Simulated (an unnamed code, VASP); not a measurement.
ZnH2 at 3 levels of theory: results, times and hardware

The system is a crystal of composition ZnH2. A run at the HSE06 level (3 atoms, 6×6×6 k mesh) took 9.8 s in the unnamed code, on 2 threads of an Arm Neoverse V2.

Cell: 3 atoms, space group Fm-3m, edges of 3.226 Å, angles of 60°, 7.91 Å³ per atom. Single points with forces and stress, run with the unnamed code. Settings: no spin polarisation.

Method  Basis        k mesh    Gap (eV)  Pressure (GPa)  Wall time  Hardware                    Notes
PBE     PAW, 420 eV  6×6×6     none      2.6             0.54 s     4 threads, Arm Neoverse N1
r²SCAN  PAW, 500 eV  10×10×10  none      0.0             1.5 s      2 threads, Arm Neoverse V2  also bands on a path
HSE06   PAW, 420 eV  6×6×6     none      2.2             9.8 s      2 threads, Arm Neoverse V2

No ratio to PBE is drawn for r²SCAN or HSE06, since the runs differ in hardware or settings.

The cell is the same as above. Single points, computed with VASP 6.6.1. Settings: plane waves to 520 eV with PAW (H, Zn); no spin polarisation.

Method  k mesh  Gap (eV)  Pressure (GPa)  Notes
PBE     8×8×8   none      2.7
r²SCAN  8×8×8   none      0.0             also fields on a grid
HSE06   4×4×4   none      2.1

Starting cell: 3 atoms, space group Fm-3m, edges of 3.263 Å, angles of 60°, 8.19 Å³ per atom. Relaxation of cell and atoms, run with the unnamed code. Settings: plane waves to 500 eV with PAW; an 8×8×8 k mesh; no spin polarisation. r²SCAN took 2.9 s on 2 threads of an Arm Neoverse V2. Result: relaxed volume 7.91 Å³/atom, no gap.

The HSE06 (unnamed code) run was launched with:
    dft run input.yaml --threads 2 --pin off --max-ram 2211MiB --backend cpu --events-out ev --progress --plain --runs-dir out

Times are wall-clock times, each measured once on a host shared with other jobs, which makes it rough. The times of the unnamed code are those of a development build of December 2026. The 4×4×4 mesh is coarse, and a denser one would cost more. The results hold for the settings shown, and need not be converged.
